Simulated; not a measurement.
What HF and r²SCAN cost for AlSi2H3F2

AlSi2H3F2 has 8 atoms, and is taken here as neutral and with spin multiplicity 1. A run at the r²SCAN-D4/def2-SVP level (97 basis functions) finished in 2.6 s, on 1 thread of an Intel Xeon 6975P-C (Granite Rapids). Every run below took under ten seconds.

Neighbour distances: Si–Si 2.31 Å, Al–Si 2.46 to 2.47 Å, Al–F 1.68 Å, Si–H 1.52 Å. No bond of normal length joins AlSi2HF2, H and H, which come within 0.81 Å. Single points, run with an electronic-structure code. Hardware for each run: 1 thread of an Intel Xeon 6975P-C (Granite Rapids).

Method     Basis                    Energy (hartree)  HOMO–LUMO gap (eV)  Wall time  Notes
r²SCAN-D4  def2-SVP (97 functions)  −1022.35020       1.28                2.6 s      no search from other starts
HF         STO-3G (40 functions)    −1007.91656       –                   0.28 s

No cost ratio is given, since the runs differ in settings.

The r²SCAN-D4/def2-SVP run was launched with:
    dft run input.yaml --threads 1 --pin off --max-ram 2610MiB --events-out events.jsonl --progress --plain --runs-dir runs

Times are wall-clock times, each measured once on a host shared with other jobs, which makes it rough. The times of the program are those of a development build of December 2026. Unless noted, its times include a search for a lower state from other starts. Results belong to these settings; their convergence is not shown here.
